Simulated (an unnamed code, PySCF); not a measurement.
# What r²SCAN and CCSD(T) cost for C4H7F3Se

C4H7F3Se (SMILES CC[Se]CC(F)(F)F) has 15 atoms, and is taken here as neutral and with spin multiplicity 1. A run at the CCSD(T)/def2-SVP level (165 basis functions) took 2.1 min in the unnamed code, on 4 threads of an Arm Neoverse V1.

Neighbour distances: C–Se 1.95 to 1.97 Å, C–F 1.34 to 1.35 Å, C–C 1.51 to 1.52 Å, C–H 1.10 Å. Single points, run with the unnamed code. Each run used 4 threads of an Arm Neoverse V1.

| Method | Basis | Energy (hartree) | Correlation energy (hartree) | Wall time | Notes |
| --- | --- | --- | --- | --- | --- |
| MP2 | def2-TZVPP (363 functions) | −2855.61250 | −1.70111 | 17 s | 16 frozen orbitals |
| CCSD(T) | def2-SVP (165 functions) | −2854.49877 | −1.43299 | 2.1 min | 16 frozen orbitals |

No ratio is drawn from the two times, since the runs differ in settings.

Another geometry was used too. Neighbour distances: C–Se 1.94 to 1.96 Å, C–F 1.33 to 1.34 Å, C–C 1.51 to 1.52 Å, C–H 1.10 Å. TDDFT calculation with polarisability, run with PySCF 2.14.0 (with in-house routines). Settings: def2-SVPD (246 functions); density fitting; continuum solvent, chloroform; CAM-B3LYP (6 singlets). Result: lowest singlet excitation 4.88 eV, HOMO–LUMO gap 8.62 eV.

Another geometry was used too. Neighbour distances: C–Se 1.97 to 1.98 Å, C–F 1.34 to 1.35 Å, C–C 1.51 to 1.52 Å, C–H 1.09 Å. Single point, run with the unnamed code. Settings: def2-SVP (165 functions); no search from other starts. r²SCAN-D4 took 3.6 s on 4 threads of an Arm Neoverse V1. Result: energy −2856.87417 hartree.

The CCSD(T)/def2-SVP run was launched with `dft run input.yaml --threads 4 --pin off --max-ram 7830MiB --events-out events.jsonl --progress --plain --runs-dir runs`.

Times are wall-clock times, each measured once on a host shared with other jobs, which makes it rough. The times of the unnamed code are those of a development build of December 2026. Unless noted, its times include a search for a lower state from other starts. Results belong to these settings; their convergence is not shown here.
